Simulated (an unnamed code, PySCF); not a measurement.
ZnH2 at 10 levels of theory: results, times and hardware

ZnH2 has 3 atoms, and is taken here with a charge of +1 and with spin multiplicity 2.

Neighbour distances: Zn–H 1.54 Å. Single points, run with PySCF 2.14.0. Settings: STO-3G (20 functions); unrestricted.

Method   Energy (hartree)  Correlation energy (hartree)  Wall time  Hardware                   Notes
PBE      −1759.25628       –                             33 s       1 thread, Arm Neoverse N1
r²SCAN   −1759.65882       –                             48 s       1 thread, Arm Neoverse N1
B3LYP    −1759.60157       –                             47 s       1 thread, Arm Neoverse N1
PBE0     −1759.38239       –                             47 s       1 thread, Arm Neoverse N1
B2PLYP   −1759.28863       –                             11 s       1 thread, Arm Neoverse N1  5 frozen orbitals
MP2      −1758.38459       −0.04382                      0.81 s     1 thread, Arm Neoverse V1  5 frozen orbitals
CCSD(T)  −1758.41354       −0.07276                      1.0 s      1 thread, Arm Neoverse V1  5 frozen orbitals
CCSDT    −1758.41478       −0.07401                      6.6 s      1 thread, Arm Neoverse V1  5 frozen orbitals

With matching settings and hardware, r²SCAN took about 1.4 times as long as PBE, PBE0 about 1.4 times and B2PLYP about 0.32 times. A ratio under one can come from fewer iterations or a quieter host. No ratio to PBE is drawn for MP2, CCSD(T) or CCSDT, since the runs differ in hardware. CCSDT lies 1.24 millihartree below CCSD(T).

The geometry is the same as above. Single points, computed with the unnamed code. Settings: STO-3G (20 functions); unrestricted. Each one ran with 1 thread of an Arm Neoverse V1.

Method   Energy (hartree)  Correlation energy (hartree)  Notes
PBE      −1759.25623       –
r²SCAN   −1759.65836       –
HF       −1758.34078       –
B3LYP    −1759.60162       –
MP2      −1758.38459       −0.04382                      5 frozen orbitals
CCSD(T)  −1758.41354       −0.07276                      5 frozen orbitals
full CI  −1758.41483       –                             5 frozen orbitals

No ratio to PBE is drawn for the higher levels, because of different settings or searches for a lower state. MP2 gives 60 % of the correlation energy of CCSD(T).

The full CI run was launched with:
    dft run in.yaml --threads 1 --pin off --max-ram 2610MiB --events-out events.jsonl --progress --plain --runs-dir runs

Each time is the wall time of a single run on a shared host, where other jobs can slow it. Results belong to these settings; their convergence is not shown here.
